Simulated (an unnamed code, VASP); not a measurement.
# Timings for RhO2: PBE and more

The system is a crystal of composition RhO2.

Starting cell: 6 atoms, space group P4_2/mnm, edges of 4.524, 4.524 and 3.109 Å, angles of 90°, 10.61 Å³ per atom. Relaxations of cell and atoms, run with the unnamed code. Settings: an 8×8×12 k mesh; no spin polarisation.

| Method | Basis | Relaxed volume (Å³/atom) | Gap (eV) | Wall time | Hardware |
| --- | --- | --- | --- | --- | --- |
| PBE | PAW, 420 eV | 10.62 | none | 57 s | 1 thread, Arm Neoverse V1 |
| r²SCAN | PAW, 500 eV | 10.35 | none | 1.8 min | 1 thread, Arm Neoverse V2 |

No ratio is drawn from the two times, since the runs differ in hardware and settings.

Another cell: 6 atoms, space group P4_2/mnm, edges of 4.482, 4.482 and 3.135 Å, angles of 90°, 10.50 Å³ per atom. Single point with forces and stress, run with VASP 6.6.1. Settings: plane waves to 520 eV with PAW (O, Rh_pv); a 3×3×4 k mesh; no spin polarisation. HSE06 result: no gap, pressure −9.2 GPa, largest force 0.036 eV/Å.

Each step of the HSE06 run was launched with `mpirun -np 1 vasp_std > vasp.out`.

Each time is the wall time of a single run on a host shared with other jobs, which makes it rough. The unnamed code was a development build of December 2026, and later builds may differ in speed. The 3×3×4 mesh is coarse, and a denser one would cost more. Results belong to these settings; their convergence is not shown here.
